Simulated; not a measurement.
# How long does PBE0 take for C2HBeF?

C2HBeF (SMILES C#[C][Be][F]) has 5 atoms, and is taken here as neutral and with spin multiplicity 3, which need not be its ground state. A run at the PBE0/def2-TZVPD level (145 basis functions) finished in 14 s, on 1 thread of an Arm Neoverse V1. Every run below took under a minute.

Neighbour distances: Be–F 1.38 Å, C–C 1.22 Å, Be–C 1.62 Å, C–H 1.08 Å. Single point, run with an electronic-structure code. Settings: def2-TZVPD (145 functions); unrestricted. PBE0 took 14 s on 1 thread of an Arm Neoverse V1. Result: energy −191.11046 hartree.

Another geometry was used too. Neighbour distances: Be–F 1.38 Å, C–C 1.21 Å, Be–C 1.65 Å, C–H 1.05 Å. Single point, run with an electronic-structure code. Settings: def2-SVP (56 functions); unrestricted; no search from other starts. r²SCAN-D4 took 6.9 s on 1 thread of an Arm Neoverse V1. Result: energy −190.99407 hartree.

The PBE0/def2-TZVPD run was launched with `dft run input.yaml --threads 1 --pin off --max-ram 2610MiB --events-out events.jsonl --progress --plain --runs-dir runs`.

Each time is the wall time of a single run on a host shared with other jobs, which makes it rough. The program was a development build of December 2026, and later builds may differ in speed. Unless noted, its times include a search for a lower state from other starts. The results hold for the settings shown, and need not be converged.
